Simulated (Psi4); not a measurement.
# How long does CCSD take for Li4H4?

Li4H4 has 8 atoms, and is taken here with a charge of +1 and with spin multiplicity 2. A run at the CCSD/def2-SVPD level (80 basis functions) needed 1.9 min in Psi4, on 1 thread of an Intel Xeon Platinum 8488C (Sapphire Rapids).

Neighbour distances: Li–Li 2.44 to 2.93 Å, Li–H 1.56 to 1.60 Å. Single points, run with Psi4 1.11. Settings: def2-SVPD (80 functions); unrestricted. Each one ran with 1 thread of an Intel Xeon Platinum 8488C (Sapphire Rapids).

| Method | Energy (hartree) | Correlation energy (hartree) | Wall time | Notes |
| --- | --- | --- | --- | --- |
| HF | −31.76959 | – | 4.8 s | also forces |
| MP2 | −31.87367 | −0.10408 | 4.8 s | no frozen orbitals |
| CCSD | −31.90871 | −0.13912 | 1.9 min | no frozen orbitals |

On like hardware and at like settings, CCSD took about 24 times as long as MP2. MP2 gives 75 % of the correlation energy of CCSD. The T1 diagnostic reaches 0.079, so coupled cluster is less dependable here than usual.

The CCSD run was launched with `psi4 h4li4.in h4li4.out -n 1`.

Times are wall-clock times, each measured once on a shared host, where other jobs can slow it. The results hold for the settings shown, and need not be converged.
